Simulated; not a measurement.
Timings for Be2: PBE, CCSDT(Q) and more

Be2 has 2 atoms, and is taken here with a charge of −1 and with spin multiplicity 6, which need not be its ground state. A run at the CCSDT(Q)/aug-cc-pVDZ level (46 basis functions) finished in 30 s, on 1 thread of an Intel Xeon at 2.5 GHz.

Neighbour distances: Be–Be 2.02 Å. Single points, computed with an electronic-structure code. Each run used 1 thread of an Intel Xeon at 2.5 GHz.

Method          Basis                       Energy (hartree)  Correlation energy (hartree)  Wall time  Notes
PBE             aug-cc-pVDZ (46 functions)  −29.20243         –                             2.8 s      unrestricted
r²SCAN          aug-cc-pVDZ (46 functions)  −29.25995         –                             3.4 s      unrestricted
HF              aug-cc-pVDZ (46 functions)  −29.10698         –                             3.1 s      unrestricted
B3LYP           aug-cc-pVDZ (46 functions)  −29.26184         –                             2.7 s      unrestricted
PBE0            aug-cc-pVDZ (46 functions)  −29.21484         –                             2.5 s      unrestricted
ωB97M-V         aug-cc-pVDZ (46 functions)  −29.22058         –                             19 s       unrestricted
B2PLYP          aug-cc-pVDZ (46 functions)  −29.20671         –                             11 s       2 frozen orbitals; unrestricted
MP2             aug-cc-pVDZ (46 functions)  −29.13483         −0.02785                      4.2 s      no frozen orbitals; restricted open-shell
RPA@PBE         aug-cc-pVDZ (46 functions)  −29.20637         −0.10696                      3.3 s      2 frozen orbitals; unrestricted
SC-NEVPT2(5,8)  def2-TZVP (38 functions)    −29.13170         –                             3.0 s      frozen core; restricted open-shell
CCSD(T)         aug-cc-pVDZ (46 functions)  −29.14576         −0.03878                      14 s       2 frozen orbitals; unrestricted
CCSDT           STO-3G (10 functions)       −28.56197         −0.02654                      1.1 s      2 frozen orbitals; unrestricted; also forces
CCSDT(Q)        aug-cc-pVDZ (46 functions)  −29.14632         −0.03933                      30 s       2 frozen orbitals; unrestricted

No ratio to PBE/aug-cc-pVDZ is drawn for the higher levels, because of different settings or searches for a lower state. The highest filled level lies above zero in at least one run, where the extra charge is then held only by the finite basis. CCSDT(Q)/aug-cc-pVDZ lies 0.56 millihartree below CCSD(T)/aug-cc-pVDZ. A busy host probably lengthened several of these runs.

The CCSDT(Q)/aug-cc-pVDZ run was launched with:
    dft run in.yaml --threads 1 --pin off --events-out ev --progress --plain --max-ram 2393MiB

Each time is the wall time of a single run on a shared host, where other jobs can slow it. The times of the program are those of a development build of December 2026. Unless noted, its times include a search for a lower state from other starts. The results hold for the settings shown, and need not be converged.
